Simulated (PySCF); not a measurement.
# C6H12OSi: results and run times by method

C6H12OSi (SMILES CCOC1C=CC[SiH2]1) has 20 atoms, and is taken here as neutral and with spin multiplicity 1. An NMR calculation at the PBE0/pcSseg-1 level (203 basis functions) took 97 s in PySCF, on 1 thread of an Intel Xeon at 2.5 GHz.

Neighbour distances include: Si–C 1.90 to 1.93 Å, C–O 1.40 to 1.41 Å, C–C 1.34 to 1.51 Å, Si–H 1.49 to 1.50 Å. NMR calculations, computed with PySCF 2.14.0 (with in-house routines). Settings: pcSseg-1 (203 functions); density fitting. Each one ran with 1 thread of an Intel Xeon at 2.5 GHz.
- PBE0 (continuum solvent, chloroform; also field gradients): 97 s; mean C shielding 107.3 ppm, mean H shielding 27.99 ppm, HOMO–LUMO gap 7.07 eV
- ωB97X-D: 1.9 min; mean C shielding 107.8 ppm, mean H shielding 28.21 ppm, HOMO–LUMO gap 10.76 eV

No ratio is drawn from the two times, since the runs differ in settings.

Each time is the wall time of a single run on a shared host, where other jobs can slow it. The results hold for the settings shown, and need not be converged.
